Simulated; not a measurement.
CaC4O4 at 3 levels of theory: results, times and hardware

The system is a crystal of composition CaC4O4. A relaxation of cell and atoms at the r²SCAN level (18 atoms, 6×6×6 k mesh) finished in 4.9 min, on 4 threads of an Intel Xeon at 2.5 GHz (Skylake/Cascade Lake). Every run below took under ten minutes.

Starting cell: 18 atoms, space group I4_1/amd, edges of 7.135 Å, angles of 121.4°, 121.4° and 87.6°, 13.95 Å³ per atom. Relaxations of cell and atoms, run with an electronic-structure code. Settings: a 6×6×6 k mesh; no spin polarisation. Each one ran with 4 threads of an Intel Xeon at 2.5 GHz (Skylake/Cascade Lake).

Method      Basis        Relaxed volume (Å³/atom)  Gap (eV)  Wall time  Notes
LDA         PAW, 420 eV  12.90                     3.67      3.5 min
PBE-D3(BJ)  PAW, 420 eV  13.67                     3.79      3.1 min
r²SCAN      PAW, 500 eV  13.50                     4.29      4.9 min    also fields on a grid

No ratio to PBE-D3(BJ) is drawn for r²SCAN, since the runs differ in settings.

The r²SCAN run was launched with:
    dft run input.yaml --threads 4 --pin off --max-ram 10240MiB --backend cpu --events-out ev --progress --plain --runs-dir out

Each time is the wall time of a single run on a host shared with other jobs, which makes it rough. The times of the program are those of a development build of December 2026. Gaps are read on the k mesh, which can miss the band edges. Results belong to these settings; their convergence is not shown here.
